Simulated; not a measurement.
FeH8O4F2 at 3 levels of theory: results, times and hardware

FeH8O4F2 has 15 atoms, and is taken here as neutral and with spin multiplicity 5, which need not be its ground state. A run at the PBE0-D4/def2-TZVP level (279 basis functions) needed 42 s, on 4 threads of an Intel Xeon Platinum 8259CL (Cascade Lake). Every run below took under a minute.

Neighbour distances: Fe–F 1.81 to 1.82 Å, Fe–O 2.15 to 2.16 Å, O–H 0.98 Å. Single points, computed with an electronic-structure code. Settings: def2-TZVP (279 functions); unrestricted; no search from other starts. Each run used 4 threads of an Intel Xeon Platinum 8259CL (Cascade Lake).

Method     Energy (hartree)  Wall time  Notes
PBE-D4     −1768.73017       8.0 s      started from an earlier run
r²SCAN-D4  −1769.24144       28 s       started from an earlier run
PBE0-D4    −1768.74936       42 s

No ratio to PBE-D4 is drawn for r²SCAN-D4 or PBE0-D4, because of different settings or a start from an earlier run.

The PBE0-D4 run was launched with:
    dft run in.yaml --threads 4 --pin off --events-out ev --progress --plain --max-ram 8704MiB

Each time is the wall time of a single run on a shared host, where other jobs can slow it. The times of the program are those of a development build of December 2026. The results hold for the settings shown, and need not be converged.
